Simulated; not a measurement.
# The cost of calculations on C4H9BS

C4H9BS (SMILES CC1BSCC1) has 15 atoms, and is taken here as neutral and with spin multiplicity 1. A run at the CCSD(T)/def2-SVP level (133 basis functions) needed 18 s, on 4 threads of an Arm Neoverse V1.

Neighbour distances include: C–S 1.84 Å, B–S 1.77 Å, C–C 1.52 to 1.53 Å, B–C 1.58 Å. Single points, run with an electronic-structure code. Each one ran with 4 threads of an Arm Neoverse V1.
- MP2 (def2-TZVPP, 323 functions; 10 frozen orbitals): 12 s; energy −579.99703 hartree, correlation energy −0.96336 hartree
- CCSD(T) (def2-SVP, 133 functions; 10 frozen orbitals): 18 s; energy −579.58191 hartree, correlation energy −0.87983 hartree

No cost ratio is given, since the runs differ in settings.

Another geometry was used too. Neighbour distances include: C–S 1.84 Å, B–S 1.75 Å, C–C 1.52 to 1.54 Å, B–C 1.59 Å. Single point, computed with an electronic-structure code. Settings: def2-SVP (133 functions); no search from other starts. r²SCAN-D4 took 1.9 s on 4 threads of an Arm Neoverse V1. Result: energy −580.51616 hartree.

The CCSD(T)/def2-SVP run was launched with `dft run input.yaml --threads 4 --pin off --max-ram 7830MiB --events-out events.jsonl --progress --plain --runs-dir runs`.

Times are wall-clock times, each measured once on a shared host, where other jobs can slow it. The program was a development build of December 2026, and later builds may differ in speed. Unless noted, its times include a search for a lower state from other starts. The results hold for the settings shown, and need not be converged.
